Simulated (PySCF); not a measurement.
# C9H15NSi: results and run times by method

C9H15NSi (SMILES Cc1ncccc1[Si](C)(C)C) has 26 atoms, and is taken here as neutral and with spin multiplicity 1. A run at the B3LYP/def2-SVP level (233 basis functions) finished in 23 s in PySCF, on 1 thread of an Arm Neoverse V2. Every run below took under a minute.

Neighbour distances: Si–C 1.90 to 1.91 Å, C–N 1.32 to 1.33 Å, C–C 1.38 to 1.50 Å, C–H 1.08 to 1.09 Å. Single point, computed with PySCF 2.14.0 (with in-house routines). Settings: def2-SVP (233 functions); density fitting. B3LYP took 23 s on 1 thread of an Arm Neoverse V2. Result: energy −695.90499 hartree, HOMO–LUMO gap 5.93 eV, dipole 1.88 D.

The geometry is the same as above. NMR calculation, computed with PySCF 2.14.0 (with in-house routines). Settings: 6-31G* (188 functions); density fitting. KT2 took 56 s on 1 thread of an Arm Neoverse V2. Result: mean C shielding 122.5 ppm, mean H shielding 30.19 ppm, HOMO–LUMO gap 4.25 eV.

Each time is the wall time of a single run on a host shared with other jobs, which makes it rough. The results hold for the settings shown, and need not be converged.
